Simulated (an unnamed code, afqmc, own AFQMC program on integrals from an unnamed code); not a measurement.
# What PBE cost for HfH3O3

HfH3O3 has 7 atoms, and is taken here as neutral and with spin multiplicity 2.

Neighbour distances: Hf–O 1.93 Å, O–H 0.95 Å. Single points, computed with the unnamed code. Settings: unrestricted; core potential.

| Method | Basis | Energy (hartree) | Correlation energy (hartree) | Wall time | Hardware | Notes |
| --- | --- | --- | --- | --- | --- | --- |
| PBE | def2-TZVP (151 functions) | −275.54917 | – | 2.0 s | 2 threads, AMD EPYC 7R13 (Zen 3) |  |
| r²SCAN | def2-TZVP (151 functions) | −275.68266 | – | 5.5 s | 2 threads, AMD EPYC 7R13 (Zen 3) |  |
| B3LYP | def2-TZVP (151 functions) | −275.78833 | – | 2.9 s | 2 threads, AMD EPYC 7R13 (Zen 3) |  |
| PBE0 | def2-TZVP (151 functions) | −275.50964 | – | 2.6 s | 2 threads, AMD EPYC 7R13 (Zen 3) |  |
| ωB97M-V | def2-TZVP (151 functions) | −275.61882 | – | 9.0 s | 2 threads, AMD EPYC 7R13 (Zen 3) |  |
| B2PLYP | def2-TZVP (151 functions) | −275.45465 | – | 4.3 s | 2 threads, AMD EPYC 7R13 (Zen 3) | 7 frozen orbitals |
| CCSD(T) | def2-TZVPP (191 functions) | −274.97250 | −0.86394 | 7.0 s | 1 × NVIDIA H100 + 2 threads, AMD EPYC 7R13 (Zen 3) | 7 frozen orbitals |
| CCSD(T) | def2-QZVPP (342 functions) | −275.04649 | −0.92618 | 22 s | 1 × NVIDIA H100 + 2 threads, AMD EPYC 7R13 (Zen 3) | 7 frozen orbitals |

No ratio to PBE/def2-TZVP is drawn for the higher levels, because of different hardware or settings or searches for a lower state.

The geometry is the same as above. Single point, run with afqmc (an in-house AFQMC program). Settings: def2-TZVP (151 functions); unrestricted; 25 correlated electrons; integrals made beforehand. AFQMC/CISD (phaseless, with the CISD trial state; statistical error 0.76 millihartree) on one NVIDIA H100 GPU and 4 threads of an AMD EPYC 7R13 (Zen 3). Result: energy −274.94979 hartree.

The AFQMC/CISD/def2-TZVP run was launched with `afqmc ham --method phaseless --trial cisd --walkers 300 --populations 10 --least-time 60 --time-step 0.005 --steps-per-block 50 --equilibration-blocks 40 --max-blocks 4000 --target-error 0.0003 --factor-cut 1e-05 --start spin_pure --seed 9184 --release-times 0.24,0.48,0.8,1.2 --release-step 0.04 --release-every 5 --taylor-order 6`.

Times are wall-clock times, each measured once on a shared host, where other jobs can slow it. Other jobs may have used the GPU too. The unnamed code was a development build of December 2026, and later builds may differ in speed. Unless noted, its times include a search for a lower state from other starts. The results hold for the settings shown, and need not be converged.
